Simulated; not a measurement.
# CH3FK at 11 levels of theory: results, times and hardware

CH3FK has 6 atoms, and is taken here with a charge of +1 and with spin multiplicity 1. A run at the CCSD(T)/def2-TZVPPD level (164 basis functions) needed 21 s, on 2 threads of an Arm Neoverse V2.

Neighbour distances: K–F 2.53 Å, C–F 1.41 Å, C–H 1.09 Å. Single points, run with an electronic-structure code. Each run used 2 threads of an Arm Neoverse V2.

| Method | Basis | Energy (hartree) | Correlation energy (hartree) | HOMO–LUMO gap (eV) | Wall time | Notes |
| --- | --- | --- | --- | --- | --- | --- |
| PBE-D4 | def2-TZVPPD (164 functions) | −739.20261 | – | – | 1.4 s |  |
| revPBE-D4 | def2-TZVPPD (164 functions) | −739.43298 | – | – | 1.6 s |  |
| B97M-V | def2-TZVPPD (164 functions) | −739.38547 | – | – | 8.0 s |  |
| r²SCAN-D4 | def2-TZVPPD (164 functions) | −739.47271 | – | – | 3.0 s |  |
| HF | STO-3G (26 functions) | −730.21558 | – | – | 0.10 s |  |
| B3LYP-D4 | def2-TZVPPD (164 functions) | −739.59737 | – | – | 2.3 s |  |
| PBE0-D4 | def2-TZVPPD (164 functions) | −739.25979 | – | 9.46 | 1.9 s |  |
| ωB97M-V | def2-TZVPPD (164 functions) | −739.49836 | – | – | 8.0 s |  |
| B2PLYP | def2-TZVPPD (164 functions) | −739.33782 | – | – | 3.4 s | 7 frozen orbitals |
| MP2 | def2-QZVPPD (298 functions) | −738.81920 | −0.66918 | – | 7.0 s | 7 frozen orbitals |
| CCSD(T) | def2-TZVPPD (164 functions) | −738.76340 | −0.63051 | – | 21 s | 7 frozen orbitals |

On like hardware and at like settings, ωB97M-V/def2-TZVPPD took about 5.9 times as long as PBE-D4/def2-TZVPPD, B2PLYP/def2-TZVPPD about 2.5 times and CCSD(T)/def2-TZVPPD about 16 times. No ratio to PBE-D4/def2-TZVPPD is drawn for MP2/def2-QZVPPD, since the runs differ in settings.

The CCSD(T)/def2-TZVPPD run was launched with `dft run in.yaml --threads 2 --pin off --events-out ev --progress --plain --max-ram 5222MiB`.

Each time is the wall time of a single run on a host shared with other jobs, which makes it rough. The times of the program are those of a development build of December 2026. Unless noted, its times include a search for a lower state from other starts. The results hold for the settings shown, and need not be converged.
